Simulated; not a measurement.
Timings for SiH2SeCl: PBE, CCSD(T) and more

SiH2SeCl (SMILES Cl[SiH][SeH]) has 5 atoms, and is taken here as neutral and with spin multiplicity 4, which need not be its ground state. A run at the CCSD(T)/cc-pVDZ level (73 basis functions) needed 21 s, on 1 thread of an Intel Xeon 6975P-C (Granite Rapids). Every run below took under five minutes.

Neighbour distances: Si–Se 2.27 Å, Si–Cl 2.06 Å, Se–H 1.47 Å, Si–H 1.49 Å. Single points, computed with an electronic-structure code. Settings: cc-pVDZ (73 functions); unrestricted. Hardware for each run: 1 thread of an Intel Xeon 6975P-C (Granite Rapids).

Method   Energy (hartree)  Correlation energy (hartree)  Wall time  Notes
PBE      −3151.55562       –                             9.3 s
SVWN5    −3146.18474       –                             5.4 s
r²SCAN   −3152.18675       –                             16 s
HF       −3149.26154       –                             5.4 s
B3LYP    −3152.31661       –                             11 s
PBE0     −3151.69622       –                             12 s
ωB97M-V  −3152.05815       –                             93 s
B2PLYP   −3151.54471       –                             10 s       19 frozen orbitals
MP2      −3149.58905       −0.32751                      4.2 s      19 frozen orbitals
RPA@PBE  −3149.81283       −0.60307                      15 s       19 frozen orbitals
CCSD(T)  −3149.64042       −0.37888                      21 s       19 frozen orbitals

No ratio to PBE is drawn for the higher levels, because of different settings or searches for a lower state. MP2 gives 86 % of the correlation energy of CCSD(T).

The CCSD(T) run was launched with:
    dft run molecule.yaml --threads 1 --pin off --max-ram 2610MiB --events-out events.jsonl --progress --plain --runs-dir runs

Times are wall-clock times, each measured once on a host shared with other jobs, which makes it rough. The program was a development build of December 2026, and later builds may differ in speed. Unless noted, its times include a search for a lower state from other starts. Results belong to these settings; their convergence is not shown here.
